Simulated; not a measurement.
# The cost of calculations on CH3F2GeSn

CH3F2GeSn has 8 atoms, and is taken here with a charge of +1 and with spin multiplicity 1. A run at the CCSD(T)/def2-SVP level (115 basis functions) needed 29 s, on 2 threads of an Arm Neoverse V2. Every run below took under a minute.

Neighbour distances: Sn–F 2.04 Å, Ge–F 2.15 Å, Ge–C 1.96 Å, C–H 1.10 Å. Single points, run with an electronic-structure code. Settings: core potential. Each run used 2 threads of an Arm Neoverse V2.

| Method | Basis | Energy (hartree) | Correlation energy (hartree) | HOMO–LUMO gap (eV) | Wall time | Notes |
| --- | --- | --- | --- | --- | --- | --- |
| PBE0 | def2-TZVPD (254 functions) | −2530.35502 | – | 3.14 | 16 s | also forces |
| MP2 | def2-TZVPP (233 functions) | −2528.37686 | −1.19894 | – | 11 s | 16 frozen orbitals |
| CCSD(T) | def2-SVP (115 functions) | −2527.46546 | −0.85289 | – | 29 s | 16 frozen orbitals |

No ratio to PBE0/def2-TZVPD is drawn for MP2/def2-TZVPP or CCSD(T)/def2-SVP, since the runs differ in settings.

The CCSD(T)/def2-SVP run was launched with `dft run input.yaml --threads 2 --pin off --max-ram 4350MiB --events-out events.jsonl --progress --plain --runs-dir runs`.

Times are wall-clock times, each measured once on a host shared with other jobs, which makes it rough. The program was a development build of December 2026, and later builds may differ in speed. Unless noted, its times include a search for a lower state from other starts. The results hold for the settings shown, and need not be converged.
